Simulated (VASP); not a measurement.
# Ga5Al3N8: results and run times by method

The system is a periodic cell of composition Ga5Al3N8. A run at the PBE0 level (16 atoms, 2×2×2 shifted k mesh) took 11 min in VASP, with 2 MPI ranks on an Intel Xeon Platinum 8259CL (Cascade Lake).

Cell: 16 atoms, space group P1, edges of 8.905, 4.452 and 4.452 Å, angles of 90°, 11.03 Å³ per atom. Single points with forces and stress, computed with VASP 6.6.1. Settings: plane waves to 520 eV with PAW (Al, Ga_d, N); no spin polarisation.

| Method | k mesh | Gap (eV) | Pressure (GPa) | Largest force (eV/Å) | Wall time | Hardware | Notes |
| --- | --- | --- | --- | --- | --- | --- | --- |
| PBEsol | 2×2×2 | 1.13 | 10.2 | 8.661 | 6.0 min | 1 MPI rank, Intel Xeon Platinum 8259CL (Cascade Lake) |  |
| PBE0 | 2×2×2 shifted | 4.96 | 9.9 | 9.014 | 11 min | 2 MPI ranks, Intel Xeon Platinum 8259CL (Cascade Lake) | PRECFOCK = Fast; also fields on a grid |

No ratio is drawn from the two times, since the runs differ in hardware and settings. The forces show that the atoms are well away from equilibrium. The time of PBE0 includes a first step with PBE, which took 55 s.

Each step of the PBE0 run was launched with `mpirun -np 2 vasp_std > vasp.out`.

Each time is the wall time of a single run on a host shared with other jobs, which makes it rough. Gaps are read on the k mesh, which can miss the band edges. The 2×2×2 mesh is coarse, and a denser one would cost more. Results belong to these settings; their convergence is not shown here.
